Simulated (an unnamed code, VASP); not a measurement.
In5Ga3P8: results and run times by method

The system is an interface cell of composition In5Ga3P8. A run at the HSE06 level (16 atoms, 4×4×1 k mesh) needed 27 s in the unnamed code, on one NVIDIA H100 GPU and 4 threads of an AMD EPYC 7R13 (Zen 3).

Cell: 16 atoms, edges of 4.156, 4.156 and 22.192 Å, angles of 90°. Single points with forces, populations and analysis of states, run with the unnamed code. Settings: a 4×4×1 k mesh; no spin polarisation. Hardware for each run: one NVIDIA H100 GPU and 4 threads of an AMD EPYC 7R13 (Zen 3).

Method  Basis        Gap (eV)  Largest force (eV/Å)  Wall time
r²SCAN  PAW, 500 eV  1.00      0.042                 4.4 s
HSE06   PAW, 420 eV  1.41      0.026                 27 s

No cost ratio is given, since the runs differ in settings.

The cell is the same as above. Single points with forces and stress, computed with VASP 6.6.1. Settings: no spin polarisation. Hardware for each run: 1 MPI rank on an AMD EPYC (Zen 5).

Method  Basis                        k mesh  Gap (eV)  Largest force (eV/Å)
PBEsol  PAW (Ga_d, In_d, P), 400 eV  6×6×1   0.57      0.008
r²SCAN  PAW (Ga_d, In_d, P), 440 eV  4×4×1   1.00      0.035

The HSE06 run was launched with:
    dft run in.yaml --threads 4 --pin off --max-ram 42750MiB --runs-dir r --events-out ev --progress --plain --backend cuda --devices 0, --max-vram 37GiB

Each time is the wall time of a single run on a shared host, where other jobs can slow it. Other jobs may have used the GPU too. The times of the unnamed code are those of a development build of December 2026. Gaps lie between the cell's highest filled and lowest empty level on the k mesh. The results hold for the settings shown, and need not be converged.
